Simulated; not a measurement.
# What PBE and HSE06 cost for Al2BAs3

The system is a crystal of composition Al2BAs3. A run at the HSE06 level (6 atoms, 6×6×6 k mesh) needed 7.5 min, on 4 threads of an Arm Neoverse V1. Every run below took under ten minutes.

Cell: 6 atoms, space group I-4m2, edges of 8.722 Å, angles of 155°, 155° and 35.6°, 19.70 Å³ per atom. Single points with forces, stress and bands on a path, computed with an electronic-structure code. Settings: no spin polarisation. Hardware for each run: 4 threads of an Arm Neoverse V1.

| Method | Basis | k mesh | Gap (eV) | Pressure (GPa) | Largest force (eV/Å) | Wall time | Notes |
| --- | --- | --- | --- | --- | --- | --- | --- |
| PBE | PAW, 420 eV | 10×10×10 | 0.85 | 1.9 | 0.154 | 17 s |  |
| r²SCAN | PAW, 500 eV | 10×10×10 | 1.14 | 0.0 | 0.001 | 29 s |  |
| HSE06 | PAW, 420 eV | 6×6×6 | 1.51 | −0.2 | 0.117 | 7.5 min | also fields on a grid |
| PBE0 | PAW, 420 eV | 6×6×6 | 2.17 | −0.3 | 0.110 | 5.9 min |  |

No ratio to PBE is drawn for r²SCAN, HSE06 or PBE0, since the runs differ in settings.

Starting cell: 6 atoms, space group I-4m2, edges of 8.790 Å, angles of 155°, 155° and 35.6°, 20.13 Å³ per atom. Relaxation of cell and atoms, computed with an electronic-structure code. Settings: plane waves to 500 eV with PAW; an 8×8×8 k mesh; no spin polarisation. r²SCAN took 62 s on 4 threads of an Arm Neoverse V1. Result: relaxed volume 19.70 Å³/atom, gap 1.14 eV.

The HSE06 run was launched with `dft run input.yaml --threads 4 --pin off --max-ram 6451MiB --backend cpu --events-out ev --progress --plain --runs-dir out`.

Times are wall-clock times, each measured once on a shared host, where other jobs can slow it. The times of the program are those of a development build of December 2026. Gaps are read on the k mesh, which can miss the band edges. The results hold for the settings shown, and need not be converged.
